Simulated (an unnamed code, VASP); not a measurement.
# Timings for PtSe2: PBE, HSE06 and more

The system is a crystal of composition PtSe2. A run at the HSE06 level (3 atoms, 4×4×4 k mesh) needed 34 min in VASP, with 1 MPI rank on an AMD EPYC (Zen 5).

Cell: 3 atoms, space group R3m, edges of 5.874 Å, angles of 36.1°, 20.99 Å³ per atom. Single points with forces and stress, run with VASP 6.6.1. Settings: no spin polarisation.

| Method | Basis | k mesh | Gap (eV) | Pressure (GPa) | Largest force (eV/Å) | Wall time | Hardware | Notes |
| --- | --- | --- | --- | --- | --- | --- | --- | --- |
| PBE | PAW (Pt, Se), 520 eV | 8×8×8 | none | 3.4 | 0.229 | 73 s | 1 MPI rank, Intel Xeon 6975P-C (Granite Rapids) |  |
| r²SCAN | PAW (Pt, Se), 520 eV | 8×8×8 | none | 1.4 | 0.024 | 4.7 min | 1 MPI rank, Intel Xeon 6975P-C (Granite Rapids) |  |
| HSE06 | PAW (Pt, Se), 400 eV | 4×4×4 | none | −0.8 | 0.464 | 34 min | 1 MPI rank, AMD EPYC (Zen 5) | also fields on a grid |

At the same numerical settings on the same kind of machine, r²SCAN took about 3.9 times as long as PBE. No ratio to PBE is drawn for HSE06, since the runs differ in hardware and settings. The times of r²SCAN and HSE06 include a first step with PBE, which took 52 s and 16 s.

Starting cell: 3 atoms, space group R3m, edges of 5.692 Å, angles of 37.3°, 20.21 Å³ per atom. Relaxation of cell and atoms, computed with the unnamed code. Settings: plane waves to 500 eV with PAW; an 8×8×8 k mesh; no spin polarisation; r²SCAN+rVV10. Result: relaxed volume 20.98 Å³/atom, no gap.

Each step of the HSE06 run was launched with `mpirun -np 1 vasp_std > vasp.out`.

Each time is the wall time of a single run on a host shared with other jobs, which makes it rough. The 4×4×4 mesh is coarse, and a denser one would cost more. The results hold for the settings shown, and need not be converged.
